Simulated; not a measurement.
# How long does r²SCAN take for AlGeSbHF?

AlGeSbHF (SMILES [F][Al]1[Ge]#[SbH]1) has 5 atoms, and is taken here as neutral and with spin multiplicity 3, which need not be its ground state. A run at the r²SCAN-D4/def2-SVP level (95 basis functions) finished in 6.3 s, on 1 thread of an Arm Neoverse V2.

Neighbour distances include: Ge–Sb 2.77 Å, Al–Sb 2.68 Å, Al–Ge 2.39 Å, Al–F 1.67 Å. Single points, run with an electronic-structure code. Settings: unrestricted. Each one ran with 1 thread of an Arm Neoverse V2.
- r²SCAN-D4 (def2-SVP, 95 functions; no search from other starts; core potential): 6.3 s; energy −2659.78097 hartree
- HF (STO-3G, 60 functions): 4.5 s; energy −8640.72552 hartree

No cost ratio is given, since the runs differ in settings.

The r²SCAN-D4/def2-SVP run was launched with `dft run input.yaml --threads 1 --pin off --max-ram 2610MiB --events-out events.jsonl --progress --plain --runs-dir runs`.

Times are wall-clock times, each measured once on a host shared with other jobs, which makes it rough. The program was a development build of December 2026, and later builds may differ in speed. Unless noted, its times include a search for a lower state from other starts. Results belong to these settings; their convergence is not shown here.
